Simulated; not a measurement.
# How long does B2PLYP take for C9H16?

C9H16 has 25 atoms, and is taken here with a charge of −1 and with spin multiplicity 2. A run at the B2PLYP/def2-TZVP level (375 basis functions) took 12 s, on one NVIDIA H100 GPU and 2 threads of an AMD EPYC 7R13 (Zen 3), building on an earlier run. Every run below took under a minute.

Neighbour distances: C–C 1.54 to 1.56 Å, C–H 1.11 Å. Single points, computed with an electronic-structure code. Settings: def2-TZVP (375 functions); unrestricted; no search from other starts. Hardware for each run: one NVIDIA H100 GPU and 2 threads of an AMD EPYC 7R13 (Zen 3).

| Method | Energy (hartree) | Wall time | Notes |
| --- | --- | --- | --- |
| PBE-D4 | −352.18658 | 4.0 s | started from an earlier run |
| PBE0-D4 | −352.23827 | 10 s |  |
| B2PLYP | −352.28644 | 12 s | 9 frozen orbitals; started from an earlier run |

No ratio to PBE-D4 is drawn for PBE0-D4 or B2PLYP, because of different settings or a start from an earlier run. The highest filled level lies above zero in at least one run, where the extra charge is then held only by the finite basis.

The B2PLYP run was launched with `dft run in.yaml --threads 2 --pin off --events-out ev --progress --plain --max-ram 22528MiB --backend cuda --devices 0, --max-vram 18GiB`.

Times are wall-clock times, each measured once on a host shared with other jobs, which makes it rough. Other jobs may have used the GPU too. The times of the program are those of a development build of December 2026. The results hold for the settings shown, and need not be converged.
